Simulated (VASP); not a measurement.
# K2TaCl6 at 3 levels of theory: results, times and hardware

The system is a crystal of composition K2TaCl6. A relaxation of cell and atoms at the r²SCAN level (9 atoms, 8×8×8 k mesh) took 25 min in VASP, with 4 MPI ranks on an Intel Xeon 6975P-C (Granite Rapids).

Starting cell: 9 atoms, space group Fm-3m, edges of 7.066 Å, angles of 60°, 27.72 Å³ per atom. Relaxations of cell and atoms, computed with VASP 6.6.1. Settings: plane waves to 600 eV with PAW (Cl, K_sv, Ta_pv); an 8×8×8 k mesh; no spin polarisation.
- LDA: 5.4 min with 4 MPI ranks on an Intel Xeon 6975P-C (Granite Rapids); relaxed volume 23.80 Å³/atom, no gap
- PBEsol: 6.8 min with 4 MPI ranks on an AMD EPYC 9R45 (Zen 5); relaxed volume 26.09 Å³/atom, no gap
- r²SCAN: 25 min with 4 MPI ranks on an Intel Xeon 6975P-C (Granite Rapids); relaxed volume 26.79 Å³/atom, no gap

No ratio to LDA is drawn for r²SCAN, because of possibly different numbers of steps. The cell relaxes to 26.79 Å³ per atom with r²SCAN, against 23.80 with LDA.

The r²SCAN run was launched with `mpirun -np 4 vasp_std > vasp.out`.

Each time is the wall time of a single run on a host shared with other jobs, which makes it rough. Results belong to these settings; their convergence is not shown here.
